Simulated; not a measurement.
# How long does HSE06 take for NaGa11O17?

The system is a supercell of composition NaGa11O17. A run at the HSE06 level (29 atoms, 1×1×1 shifted k mesh) needed 14 s, on 8 threads of an Intel Xeon Platinum 8488C (Sapphire Rapids), building on an earlier run. Every run below took under a minute.

Cell: 29 atoms, edges of 9.250, 5.877 and 6.416 Å, angles of 103.3°, 103.9° and 90°, 11.34 Å³ per atom. Single points with forces, run with an electronic-structure code. Settings: a 1×1×1 shifted k mesh; no spin polarisation. Each one ran with 8 threads of an Intel Xeon Platinum 8488C (Sapphire Rapids).

| Method | Basis | Gap (eV) | Largest force (eV/Å) | Wall time | Notes |
| --- | --- | --- | --- | --- | --- |
| LDA | PAW (an earlier set), 420 eV | 3.54 | 0.374 | 1.6 s |  |
| PBE | PAW (an earlier set), 550 eV | 3.65 | 0.030 | 2.2 s |  |
| r²SCAN | PAW (an earlier set), 500 eV | 4.24 | 0.371 | 2.9 s |  |
| HSE06 | PAW (an earlier set), 420 eV | 5.50 | 0.455 | 14 s | started from an earlier run; also populations and analysis of states |

No ratio to PBE is drawn for r²SCAN or HSE06, since the runs differ in settings. From LDA to HSE06 the gap goes from 3.54 to 5.50 eV. At one k point in this cell, the results of HSE06 may be off.

The HSE06 run was launched with `dft run input.yaml --threads 8 --pin off --max-ram 18841MiB --backend cpu --events-out ev --progress --plain --runs-dir out`.

Each time is the wall time of a single run on a shared host, where other jobs can slow it. The times of the program are those of a development build of December 2026. Gaps lie between the cell's highest filled and lowest empty level on the k mesh. The 1×1×1 mesh is coarse, and a denser one would cost more. The results hold for the settings shown, and need not be converged.
